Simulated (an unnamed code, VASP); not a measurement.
# The cost of calculations on Na2O

The system is a crystal of composition Na2O. A run at the G₀W₀+BSE@PBE level (3 atoms, 4×4×4 k mesh) finished in 4.4 min in VASP, with 1 MPI rank on an AMD EPYC 7R43 (Zen 3).

Cell: 3 atoms, space group Fm-3m, edges of 3.924 Å, angles of 60°, 14.25 Å³ per atom. Single points, computed with VASP 6.6.1. Settings: a 4×4×4 k mesh; no spin polarisation.

| Method | Basis | Gap (eV) | Lowest direct exciton (eV) | Wall time | Hardware | Notes |
| --- | --- | --- | --- | --- | --- | --- |
| PBE | PAW (Na_sv_GW, O_GW), 450 eV | 1.99 | – | 4.2 s | 1 MPI rank, Intel Xeon 6975P-C (Granite Rapids) |  |
| G₀W₀@PBE | PAW (Na_sv_GW, O_GW), 500 eV | 3.88 | – | 3.1 min | 4 MPI ranks, Intel Xeon Platinum 8259CL (Cascade Lake) | 286 bands; screening to 200 eV; PRECFOCK = Fast |
| G₀W₀@PBEsol | PAW (Na_sv_GW, O_GW), 450 eV | 3.80 | – | 1.9 min | 1 MPI rank, Intel Xeon 6975P-C (Granite Rapids) | 201 bands; screening to 120 eV; PRECFOCK = Fast |
| evGW₀@PBE | PAW (Na_sv_GW, O_GW), 500 eV | 4.41 | – | 7.8 min | 4 MPI ranks, Intel Xeon Platinum 8488C (Sapphire Rapids) | 286 bands; screening to 200 eV; 4 iterations; PRECFOCK = Fast |
| G₀W₀+BSE@PBE | PAW (Na_sv_GW, O_GW), 450 eV | 3.54 | 2.58 | 4.4 min | 1 MPI rank, AMD EPYC 7R43 (Zen 3) | 109 bands; screening to 100 eV; BSE over 3 filled and 6 empty bands; PRECFOCK = Fast in GW |

No ratio to PBE is drawn for the higher levels, since the runs differ in hardware or settings. The 3.88 eV of G₀W₀@PBE is a quasiparticle gap; its starting point has 1.99 eV. The exciton of G₀W₀+BSE@PBE is to be compared with that run's direct quasiparticle gap of 3.54 eV. Of the 4.4 min for G₀W₀+BSE@PBE, the GW step itself took 3.4 min and the BSE step took 25 s.

The starting cell is the same as above. Relaxation of cell and atoms, run with the unnamed code. Settings: plane waves to 420 eV with PAW; a 6×6×6 k mesh; no spin polarisation. PBE0 result: relaxed volume 13.93 Å³/atom, gap 4.18 eV.

Starting cell: 3 atoms, space group Fm-3m, edges of 3.878 Å, angles of 60°, 13.75 Å³ per atom. Relaxations of cell and atoms, run with the unnamed code. Settings: an 8×8×8 k mesh; no spin polarisation.

| Method | Basis | Relaxed volume (Å³/atom) | Gap (eV) |
| --- | --- | --- | --- |
| PBE | PAW, 420 eV | 14.55 | 1.90 |
| r²SCAN | PAW, 500 eV | 13.85 | 2.62 |

Each step of the G₀W₀+BSE@PBE run was launched with `mpirun -np 1 vasp_std > vasp.out`.

Each time is the wall time of a single run on a host shared with other jobs, which makes it rough. Gaps are read on the k mesh, which can miss the band edges. Results belong to these settings; their convergence is not shown here.
